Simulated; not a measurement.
# Timings for C3H11FSi3: HF and r²SCAN

C3H11FSi3 (SMILES F[SiH2]C[SiH2]C=C[SiH3]) has 18 atoms, and is taken here as neutral and with spin multiplicity 1. A run at the r²SCAN-D4/def2-SVP level (165 basis functions) finished in 2.6 s, on 4 threads of an Arm Neoverse V1. Every run below took under ten seconds.

Neighbour distances include: Si–F 1.61 Å, Si–C 1.88 to 1.91 Å, C–C 1.33 Å, Si–H 1.46 to 1.47 Å. Single points, computed with an electronic-structure code. Each one ran with 4 threads of an Arm Neoverse V1.
- r²SCAN-D4 (def2-SVP, 165 functions; no search from other starts): 2.6 s; energy −1088.65405 hartree
- HF (STO-3G, 58 functions): 0.26 s; energy −1073.49076 hartree

No ratio is drawn from the two times, since the runs differ in settings.

The r²SCAN-D4/def2-SVP run was launched with `dft run input.yaml --threads 4 --pin off --max-ram 7830MiB --events-out events.jsonl --progress --plain --runs-dir runs`.

Times are wall-clock times, each measured once on a shared host, where other jobs can slow it. The program was a development build of December 2026, and later builds may differ in speed. Unless noted, its times include a search for a lower state from other starts. The results hold for the settings shown, and need not be converged.
